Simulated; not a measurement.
# The cost of calculations on Hf2OsRh

The system is a crystal of composition Hf2OsRh. A relaxation of cell and atoms at the r²SCAN level (4 atoms, 12×12×12 k mesh) needed 1.7 min, on 1 thread of an Intel Xeon Platinum 8488C (Sapphire Rapids). Every run below took under five minutes.

Starting cell: 4 atoms, space group Fm-3m, edges of 4.624 Å, angles of 60°, 17.48 Å³ per atom. Relaxations of cell and atoms, computed with an electronic-structure code. Settings: a 12×12×12 k mesh; no spin polarisation.
- PBE (plane waves to 420 eV with PAW): 55 s on 1 thread of an Arm Neoverse V2; relaxed volume 17.44 Å³/atom, no gap
- r²SCAN (plane waves to 500 eV with PAW): 1.7 min on 1 thread of an Intel Xeon Platinum 8488C (Sapphire Rapids); relaxed volume 17.14 Å³/atom, no gap

No ratio is drawn from the two times, since the runs differ in hardware and settings.

The r²SCAN run was launched with `dft run input.yaml --threads 1 --pin off --max-ram 2560MiB --backend cpu --events-out ev --progress --plain --runs-dir out`.

Times are wall-clock times, each measured once on a host shared with other jobs, which makes it rough. The program was a development build of December 2026, and later builds may differ in speed. Results belong to these settings; their convergence is not shown here.
